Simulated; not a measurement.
# The cost of calculations on In20P20H2S

The system is a slab of composition In20P20H2S. A run at the HSE06-D3(BJ) level (43 atoms, 2×2×1 k mesh) finished in 44 s, on one NVIDIA H100 GPU and 4 threads of an AMD EPYC 7R13 (Zen 3). Every run below took under a minute.

Cell: 43 atoms, edges of 8.300, 11.738 and 23.800 Å, angles of 90°. Single points, run with an electronic-structure code. Settings: a 2×2×1 k mesh; no spin polarisation. Each one ran with one NVIDIA H100 GPU and 4 threads of an AMD EPYC 7R13 (Zen 3).
- PBE (plane waves to 420 eV with PAW; also forces): 3.5 s; gap 0.67 eV, largest force 1.405 eV/Å
- PBEsol (plane waves to 420 eV with PAW; also forces): 3.6 s; gap 0.61 eV, largest force 1.395 eV/Å
- r²SCAN (plane waves to 500 eV with PAW; also forces): 6.6 s; gap 0.91 eV, largest force 1.414 eV/Å
- HSE06-D3(BJ) (plane waves to 420 eV with PAW): 44 s; gap 1.30 eV

No ratio to PBE is drawn for r²SCAN or HSE06-D3(BJ), since the runs differ in settings. The gap is 0.63 eV wider with HSE06-D3(BJ) than with PBE. The forces show that the atoms are well away from equilibrium.

Times are wall-clock times, each measured once on a host shared with other jobs, which makes it rough. Other jobs may have used the GPU too. The times of the program are those of a development build of December 2026. Gaps lie between the cell's highest filled and lowest empty level on the k mesh. The results hold for the settings shown, and need not be converged.
